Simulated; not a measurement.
# C2H7N2 at 2 levels of theory: results, times and hardware

C2H7N2 (SMILES CN[CH+]N) has 11 atoms, and is taken here with a charge of +1 and with spin multiplicity 1. A geometry optimisation at the PBE0/def2-SVP level (91 basis functions) finished in 46 s, on 1 thread of an Intel Xeon at 2.5 GHz (Skylake/Cascade Lake). Every run below took under a minute.

Neighbour distances at the start: C–N 1.30 to 1.44 Å, N–H 1.01 to 1.02 Å, C–H 1.09 Å. Geometry optimisation, computed with an electronic-structure code. Settings: def2-SVP (91 functions). PBE0 took 46 s on 1 thread of an Intel Xeon at 2.5 GHz (Skylake/Cascade Lake). Result: energy −189.34271 hartree.

Neighbour distances at the start: C–N 1.30 to 1.45 Å, N–H 1.01 to 1.02 Å, C–H 1.09 Å. Geometry optimisation, computed with an electronic-structure code. Settings: 6-31G* (74 functions). BLYP took 10 s on 1 thread of an Intel Xeon Platinum 8488C (Sapphire Rapids). Result: energy −189.61305 hartree.

The PBE0/def2-SVP run was launched with `dft run input.yaml --threads 1 --pin off --max-ram 2048MiB --backend cpu --events-out ev --progress --plain --runs-dir out`.

Times are wall-clock times, each measured once on a shared host, where other jobs can slow it. The times of the program are those of a development build of December 2026. Unless noted, its times include a search for a lower state from other starts. The results hold for the settings shown, and need not be converged.
